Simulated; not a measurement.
# How long does MP2 take for In3P3?

In3P3 has 6 atoms, and is taken here with a charge of −1 and with spin multiplicity 2. A run at the MP2/def2-TZVPD level (297 basis functions) took 40 s, on 4 threads of an Arm Neoverse V1, building on an earlier run. Every run below took under a minute.

Neighbour distances: In–In 3.09 to 3.13 Å, In–P 2.64 to 2.85 Å, P–P 2.16 to 2.19 Å. Single points, computed with an electronic-structure code. Settings: def2-TZVPD (297 functions); unrestricted; no search from other starts; core potential; started from an earlier run. Each run used 4 threads of an Arm Neoverse V1.
- PBE-D4 (also forces): 17 s; energy −1594.27877 hartree
- r²SCAN-D4: 36 s; energy −1594.84881 hartree
- B3LYP-D4: 33 s; energy −1594.96800 hartree
- PBE0-D4: 40 s; energy −1594.33502 hartree
- PBE-QIDH (27 frozen orbitals): 55 s; energy −1593.44329 hartree
- MP2 (27 frozen orbitals): 40 s; energy −1591.33470 hartree, correlation energy −1.33106 hartree

No ratio to PBE-D4 is drawn for the higher levels, since the runs differ in settings. ⟨S²⟩ of the unrestricted determinant reaches 0.93, against 0.75 for a pure spin state.

The MP2 run was launched with `dft run in.yaml --threads 4 --pin off --events-out ev --progress --plain --max-ram 4787MiB`.

Each time is the wall time of a single run on a shared host, where other jobs can slow it. The times of the program are those of a development build of December 2026. The results hold for the settings shown, and need not be converged.
